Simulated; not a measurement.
# What PBE and CCSD(T) cost for LiGaH

LiGaH has 3 atoms, and is taken here with a charge of +1 and with spin multiplicity 5, which need not be its ground state. A run at the CCSD(T)/def2-QZVPP level (154 basis functions) took 21 s, on 1 thread of an Arm Neoverse V2. Every run below took under a minute.

Neighbour distances: Li–Ga 2.35 Å, Ga–H 1.57 Å. Single points, computed with an electronic-structure code. Settings: def2-QZVPP (154 functions). Hardware for each run: 1 thread of an Arm Neoverse V2.

| Method | Energy (hartree) | Correlation energy (hartree) | Wall time | Notes |
| --- | --- | --- | --- | --- |
| BLYP | −1932.49660 | – | 4.7 s | unrestricted |
| PBE | −1932.12328 | – | 4.3 s | unrestricted |
| B97M-V | −1932.07205 | – | 15 s | unrestricted |
| r²SCAN | −1932.43957 | – | 9.0 s | unrestricted |
| HF | −1930.85136 | – | 3.5 s | unrestricted |
| B3LYP | −1932.48972 | – | 6.5 s | unrestricted |
| PBE0 | −1932.17462 | – | 6.0 s | unrestricted |
| ωB97M-V | −1932.31758 | – | 18 s | unrestricted |
| B2PLYP | −1932.00952 | – | 9.0 s | 15 frozen orbitals; unrestricted |
| CCSD(T) | −1930.87023 | −0.02133 | 21 s | 15 frozen orbitals; restricted open-shell |

No ratio to PBE is drawn for the higher levels, because of different settings or searches for a lower state.

The CCSD(T) run was launched with `dft run in.yaml --threads 1 --pin off --events-out ev --progress --plain --max-ram 2393MiB`.

Each time is the wall time of a single run on a host shared with other jobs, which makes it rough. The times of the program are those of a development build of December 2026. Unless noted, its times include a search for a lower state from other starts. Results belong to these settings; their convergence is not shown here.
